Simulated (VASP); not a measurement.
# The cost of calculations on NaAlO2

The system is a crystal of composition NaAlO2. A run at the r²SCANh level (4 atoms, 6×6×4 k mesh) needed 36 min in VASP, with 1 MPI rank on an Intel Xeon Platinum 8488C (Sapphire Rapids).

Starting cell: 4 atoms, space group P4/mmm, edges of 3.064, 3.064 and 4.009 Å, angles of 90°, 9.41 Å³ per atom. Relaxation of cell and atoms, computed with VASP 6.6.1. Settings: plane waves to 660 eV with PAW (Al, Na_pv, O); an 8×8×6 k mesh; no spin polarisation. r²SCAN took 9.3 min with 1 MPI rank on an AMD EPYC 9R14 (Zen 4). Result: relaxed volume 9.01 Å³/atom, gap 2.27 eV.

The time of r²SCAN includes a first relaxation with PBE, which took 44 s.

Another cell: 4 atoms, space group P4/mmm, edges of 3.018, 3.018 and 3.968 Å, angles of 90°, 9.03 Å³ per atom. Single point with forces, stress and fields on a grid, run with VASP 6.6.1. Settings: plane waves to 580 eV with PAW (Al, Na_pv, O); a 6×6×4 k mesh; no spin polarisation. r²SCANh took 36 min with 1 MPI rank on an Intel Xeon Platinum 8488C (Sapphire Rapids). Result: gap 3.11 eV, pressure −1.7 GPa.

The time of r²SCANh includes a first step with PBE, which took 8.5 s.

Each step of the r²SCANh run was launched with `mpirun -np 1 vasp_std > vasp.out`.

Times are wall-clock times, each measured once on a host shared with other jobs, which makes it rough. Gaps are read on the k mesh, which can miss the band edges. Results belong to these settings; their convergence is not shown here.
